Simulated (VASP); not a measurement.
# ThCo3: results and run times by method

The system is a crystal of composition ThCo3. A run at the HSE06 level (4 atoms, 3×3×3 k mesh) took 15 min in VASP, with 1 MPI rank on an AMD EPYC 7R13 (Zen 3).

Cell: 4 atoms, space group Pm-3m, edges of 3.915 Å, angles of 90°, 15.00 Å³ per atom. Single points with populations, computed with VASP 6.6.1. Settings: an 8×8×8 k mesh; spin-polarised. Each one ran with 1 MPI rank on an Intel Xeon.
- LDA (plane waves to 600 eV with PAW (Co, Th)): 2.1 min; no gap, pressure −13.9 GPa, net moment 0.25 μB
- PBEsol (plane waves to 600 eV with PAW (Co, Th)): 3.4 min; no gap, pressure −9.4 GPa, net moment 0.00 μB
- r²SCAN (plane waves to 800 eV with PAW (Co, Th)): 13 min; no gap, pressure −5.7 GPa, net moment 0.00 μB

No ratio to LDA is drawn for r²SCAN, since the runs differ in settings. The time of r²SCAN includes a first step with PBE, which took 2.4 min.

Another cell: 4 atoms, space group Pm-3m, edges of 3.910 Å, angles of 90°, 14.95 Å³ per atom. Single point, run with VASP 6.6.1. Settings: plane waves to 520 eV with PAW (Co, Th); a 3×3×3 k mesh; no spin polarisation. HSE06 took 15 min with 1 MPI rank on an AMD EPYC 7R13 (Zen 3). Result: no gap, pressure −7.7 GPa.

The time of HSE06 includes a first step with PBE, which took 12 s.

Each step of the HSE06 run was launched with `mpirun -np 1 vasp_std > vasp.out`.

Each time is the wall time of a single run on a host shared with other jobs, which makes it rough. The 3×3×3 mesh is coarse, and a denser one would cost more. Some runs may not have reached the lowest state. The results hold for the settings shown, and need not be converged.
